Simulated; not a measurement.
# C2H3F2 at 3 levels of theory: results, times and hardware

C2H3F2 (SMILES C[C-](F)F) has 7 atoms, and is taken here with a charge of −1 and with spin multiplicity 3, which need not be its ground state. A run at the CCSD(T)/def2-SVPD level (110 basis functions) needed 33 s, on 2 threads of an Arm Neoverse V2. Every run below took under a minute.

Neighbour distances: C–F 1.34 Å, C–C 1.47 Å, C–H 1.10 to 1.11 Å. Single points, computed with an electronic-structure code. Settings: unrestricted. Each one ran with 2 threads of an Arm Neoverse V2.
- PBE0 (def2-TZVPD, 181 functions; also forces): 11 s; energy −277.43367 hartree
- MP2 (def2-TZVPPD, 205 functions; 4 frozen orbitals): 14 s; energy −277.19039 hartree, correlation energy −0.82293 hartree
- CCSD(T) (def2-SVPD, 110 functions; 4 frozen orbitals): 33 s; energy −276.73102 hartree, correlation energy −0.71333 hartree

No ratio to PBE0/def2-TZVPD is drawn for MP2/def2-TZVPPD or CCSD(T)/def2-SVPD, since the runs differ in settings. The highest filled level lies above zero in at least one run, where the extra charge is then held only by the finite basis.

The CCSD(T)/def2-SVPD run was launched with `dft run input.yaml --threads 2 --pin off --max-ram 4350MiB --events-out events.jsonl --progress --plain --runs-dir runs`.

Times are wall-clock times, each measured once on a shared host, where other jobs can slow it. The times of the program are those of a development build of December 2026. Unless noted, its times include a search for a lower state from other starts. The results hold for the settings shown, and need not be converged.
